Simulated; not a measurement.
# CH5NSn at 9 levels of theory: results, times and hardware

CH5NSn has 8 atoms, and is taken here with a charge of −1 and with spin multiplicity 2. A run at the CCSD(T)/def2-SVPD level (112 basis functions) took 5.0 min, on 1 thread of an Arm Neoverse V1. Every run below took under ten minutes.

Neighbour distances: Sn–N 2.01 Å, Sn–C 2.19 Å, N–H 1.01 Å, C–H 1.09 Å. Single points, computed with an electronic-structure code. Settings: def2-SVPD (112 functions); unrestricted; core potential. Hardware for each run: 1 thread of an Arm Neoverse V1.

| Method | Energy (hartree) | Correlation energy (hartree) | Wall time | Notes |
| --- | --- | --- | --- | --- |
| BLYP | −309.99876 | – | 18 s |  |
| PBE | −309.97223 | – | 18 s |  |
| r²SCAN | −310.12312 | – | 36 s |  |
| HF | −308.49396 | – | 8.1 s |  |
| B3LYP | −310.18122 | – | 20 s |  |
| BHLYP | −309.96641 | – | 21 s |  |
| PBE0 | −309.99280 | – | 21 s |  |
| MP2 | −308.95154 | −0.45758 | 8.7 s | 6 frozen orbitals |
| CCSD(T) | −309.00495 | −0.51099 | 5.0 min | 6 frozen orbitals |

No ratio to PBE is drawn for the higher levels, because of different settings or searches for a lower state. The highest filled level lies above zero in at least one run, where the extra charge is then held only by the finite basis. MP2 gives 90 % of the correlation energy of CCSD(T).

The CCSD(T) run was launched with `dft run input.yaml --threads 1 --pin off --max-ram 2610MiB --events-out events.jsonl --progress --plain --runs-dir runs`.

Times are wall-clock times, each measured once on a shared host, where other jobs can slow it. The times of the program are those of a development build of December 2026. Unless noted, its times include a search for a lower state from other starts. The results hold for the settings shown, and need not be converged.
